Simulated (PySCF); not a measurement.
The cost of calculations on C4H9FSSi

C4H9FSSi (SMILES FC1SCCC1[SiH3]) has 16 atoms, and is taken here as neutral and with spin multiplicity 1. An NMR calculation at the PBE0/pcSseg-1 level (178 basis functions) needed 28 s in PySCF, on 1 thread of an Arm Neoverse V1. Every run below took under a minute.

Neighbour distances include: C–S 1.82 to 1.83 Å, Si–C 1.92 Å, C–F 1.38 Å, C–C 1.52 Å. NMR calculation, computed with PySCF 2.14.0 (with in-house routines). Settings: pcSseg-1 (178 functions); density fitting. PBE0 took 28 s on 1 thread of an Arm Neoverse V1. Result: mean C shielding 131.2 ppm, mean H shielding 28.28 ppm, HOMO–LUMO gap 7.23 eV.

Another geometry was used too. Neighbour distances include: C–S 1.80 to 1.81 Å, Si–C 1.91 Å, C–F 1.37 Å, C–C 1.52 to 1.55 Å. NMR calculation, computed with PySCF 2.14.0 (with in-house routines). Settings: def2-SVP (151 functions); density fitting. OLYP took 26 s on 1 thread of an Arm Neoverse V1. Result: mean C shielding 134.5 ppm, mean H shielding 28.58 ppm, HOMO–LUMO gap 5.41 eV.

Each time is the wall time of a single run on a host shared with other jobs, which makes it rough. Results belong to these settings; their convergence is not shown here.
